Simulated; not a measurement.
# Timings for CH4GeS: PBE, CCSD(T) and more

CH4GeS has 7 atoms, and is taken here as neutral and with spin multiplicity 1. A run at the CCSD(T)/def2-TZVPP level (177 basis functions) finished in 67 s, on 2 threads of an Arm Neoverse V1. Every run below took under five minutes.

Neighbour distances: Ge–S 2.34 Å, C–S 1.59 Å, Ge–H 1.53 to 1.54 Å, S–H 1.40 Å. Single points, computed with an electronic-structure code. Settings: def2-TZVPP (177 functions). Hardware for each run: 2 threads of an Arm Neoverse V1.
- PBE-D4: 2.2 s; energy −2514.99300 hartree
- r²SCAN-D4: 5.0 s; energy −2515.46609 hartree
- B3LYP-D4: 3.2 s; energy −2515.60193 hartree
- PBE0-D4: 3.0 s; energy −2515.07342 hartree, HOMO–LUMO gap 3.72 eV
- ωB97M-V: 11 s; energy −2515.35200 hartree
- CCSD(T) (15 frozen orbitals): 67 s; energy −2513.56131 hartree, correlation energy −0.66073 hartree

At the same numerical settings on the same kind of machine, r²SCAN-D4 took about 2.2 times as long as PBE-D4, ωB97M-V about 5.0 times and CCSD(T) about 30 times.

The CCSD(T) run was launched with `dft run in.yaml --threads 2 --pin off --events-out ev --progress --plain --max-ram 4352MiB`.

Times are wall-clock times, each measured once on a shared host, where other jobs can slow it. The times of the program are those of a development build of December 2026. Unless noted, its times include a search for a lower state from other starts. Results belong to these settings; their convergence is not shown here.
